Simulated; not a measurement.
# What PBE and CCSD(T) cost for GaOCl2

GaOCl2 has 4 atoms, and is taken here with a charge of +1 and with spin multiplicity 1. A run at the CCSD(T)/def2-SVP level (82 basis functions) took 4.5 s, on 1 thread of an Arm Neoverse V2. Every run below took under ten seconds.

Neighbour distances: Ga–Cl 2.03 Å, Ga–O 1.73 Å, O–Cl 1.72 Å. Single points, computed with an electronic-structure code. Settings: def2-SVP (82 functions). Hardware for each run: 1 thread of an Arm Neoverse V2.

| Method | Energy (hartree) | Correlation energy (hartree) | Wall time | Notes |
| --- | --- | --- | --- | --- |
| PBE | −2918.82192 | – | 1.4 s |  |
| SVWN5 | −2913.05584 | – | 0.85 s |  |
| r²SCAN | −2919.45371 | – | 3.9 s |  |
| HF | −2916.20241 | – | 0.85 s |  |
| B3LYP | −2919.62930 | – | 2.0 s |  |
| PBE0-D4 | −2918.92472 | – | 2.0 s |  |
| ωB97M-V | −2919.39896 | – | 9.6 s |  |
| B2PLYP | −2918.83967 | – | 3.6 s | 20 frozen orbitals |
| MP2 | −2916.84668 | −0.64427 | 1.3 s | 20 frozen orbitals |
| RPA@PBE | −2917.11555 | −0.97521 | 3.3 s | 20 frozen orbitals |
| CCSD(T) | −2916.87976 | −0.67735 | 4.5 s | 20 frozen orbitals |

At the same numerical settings on the same kind of machine, ωB97M-V took about 6.8 times as long as PBE, B2PLYP about 2.6 times and RPA@PBE about 2.4 times. No ratio to PBE is drawn for MP2 or CCSD(T), because of different settings or searches for a lower state. MP2 gives 95 % of the correlation energy of CCSD(T).

The CCSD(T) run was launched with `dft run input.yaml --threads 1 --pin off --max-ram 3480MiB --events-out events.jsonl --progress --plain --runs-dir runs`.

Times are wall-clock times, each measured once on a shared host, where other jobs can slow it. The times of the program are those of a development build of December 2026. Unless noted, its times include a search for a lower state from other starts. The results hold for the settings shown, and need not be converged.
